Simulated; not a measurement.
# Ge2O2: results and run times by method

Ge2O2 has 4 atoms, and is taken here as neutral and with spin multiplicity 1. A run at the PBE0-D4/def2-TZVP level (158 basis functions) finished in 1.9 s, on 4 threads of an Arm Neoverse V2, building on an earlier run. Every run below took under ten seconds.

Neighbour distances: Ge–O 1.90 Å. Single points, run with an electronic-structure code. Settings: def2-TZVP (158 functions); no search from other starts; started from an earlier run. Each run used 4 threads of an Arm Neoverse V2.

| Method | Energy (hartree) | HOMO–LUMO gap (eV) | Wall time |
| --- | --- | --- | --- |
| PBE-D4 | −4303.79568 | 1.11 | 1.2 s |
| r²SCAN-D4 | −4304.46633 | 1.48 | 2.2 s |
| PBE0-D4 | −4303.87504 | 3.48 | 1.9 s |

No ratio to PBE-D4 is drawn for r²SCAN-D4 or PBE0-D4, because of a start from an earlier run.

The PBE0-D4 run was launched with `dft run in.yaml --threads 4 --pin off --events-out ev --progress --plain --max-ram 3916MiB`.

Each time is the wall time of a single run on a host shared with other jobs, which makes it rough. The program was a development build of December 2026, and later builds may differ in speed. Results belong to these settings; their convergence is not shown here.
